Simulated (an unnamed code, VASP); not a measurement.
# How long does r²SCAN take for Rb2ZrO3?

The system is a crystal of composition Rb2ZrO3. A relaxation of cell and atoms at the r²SCAN+rVV10 level (6 atoms, 8×8×8 k mesh) needed 2.6 min in the unnamed code, on 2 threads of an Arm Neoverse V2.

Starting cell: 6 atoms, space group Immm, edges of 7.184 Å, angles of 153.6°, 142.9° and 46.1°, 16.54 Å³ per atom. Relaxation of cell and atoms, run with the unnamed code. Settings: plane waves to 500 eV with PAW; an 8×8×8 k mesh; no spin polarisation. r²SCAN+rVV10 took 2.6 min on 2 threads of an Arm Neoverse V2. Result: relaxed volume 16.41 Å³/atom, gap 2.49 eV.

The cell is the same as at the start above. Single point with forces and stress, run with VASP 6.6.1. Settings: plane waves to 600 eV with PAW (O, Rb_sv, Zr_sv); an 8×8×8 k mesh; no spin polarisation; PBEsol. Result: gap 2.11 eV, pressure 0.3 GPa, largest force 0.036 eV/Å.

The r²SCAN+rVV10 run was launched with `dft run input.yaml --threads 2 --pin off --max-ram 2211MiB --backend cpu --events-out ev --progress --plain --runs-dir out`.

Each time is the wall time of a single run on a shared host, where other jobs can slow it. The unnamed code was a development build of December 2026, and later builds may differ in speed. Gaps are read on the k mesh, which can miss the band edges. The results hold for the settings shown, and need not be converged.
